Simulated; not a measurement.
# CaF2: results and run times by method

The system is a periodic cell of composition CaF2. A run at the HSE06 level (24 atoms, 1×1×1 shifted k mesh) took 14 s, on 8 threads of an Arm Neoverse V1. Every run below took under a minute.

Cell: 24 atoms, space group Fm-3m, edges of 7.795 Å, angles of 60°, 13.95 Å³ per atom. Single points with forces, run with an electronic-structure code. Settings: no spin polarisation.

| Method | Basis | k mesh | Gap (eV) | Pressure (GPa) | Largest force (eV/Å) | Wall time | Hardware | Notes |
| --- | --- | --- | --- | --- | --- | --- | --- | --- |
| LDA | PAW (an earlier set), 420 eV | 1×1×1 shifted | 7.27 | −8.1 | 0.023 | 0.91 s | 8 threads, Arm Neoverse V1 | also stress |
| PBE | PAW (an earlier set), 420 eV | 1×1×1 shifted | 7.64 | – | 0.021 | 0.86 s | 8 threads, Arm Neoverse V1 |  |
| r²SCAN | PAW (an earlier set), 500 eV | 1×1×1 shifted | 8.29 | −3.1 | 0.019 | 1.6 s | 8 threads, Arm Neoverse V1 | also stress |
| HSE06 | PAW (an earlier set), 420 eV | 1×1×1 shifted | 9.71 | −1.7 | 0.017 | 14 s | 8 threads, Arm Neoverse V1 | also stress |
| PBE0 | PAW (an earlier set), 420 eV | 1×1×1 | 9.97 | −1.7 | 0.000 | 4.8 s | 8 threads, Intel Xeon 6975P-C (Granite Rapids) | also stress |

No ratio to PBE is drawn for r²SCAN, HSE06 or PBE0, since the runs differ in hardware or settings. From PBE to HSE06 the gap goes from 7.64 to 9.71 eV.

Starting cell: 24 atoms, space group P1, edges of 7.692 Å, angles of 60°, 13.41 Å³ per atom. Relaxation of the atoms, run with an electronic-structure code. Settings: plane waves to 500 eV with PAW; a 2×2×2 k mesh; no spin polarisation. r²SCAN took 26 s on 8 threads of an Arm Neoverse V1. Result: gap 8.03 eV.

The HSE06 run was launched with `dft run input.yaml --threads 8 --pin off --max-ram 18841MiB --backend cpu --events-out ev --progress --plain --runs-dir out`.

Times are wall-clock times, each measured once on a shared host, where other jobs can slow it. The program was a development build of December 2026, and later builds may differ in speed. Gaps are read on the k mesh, which can miss the band edges. The 1×1×1 mesh is coarse, and a denser one would cost more. The results hold for the settings shown, and need not be converged.
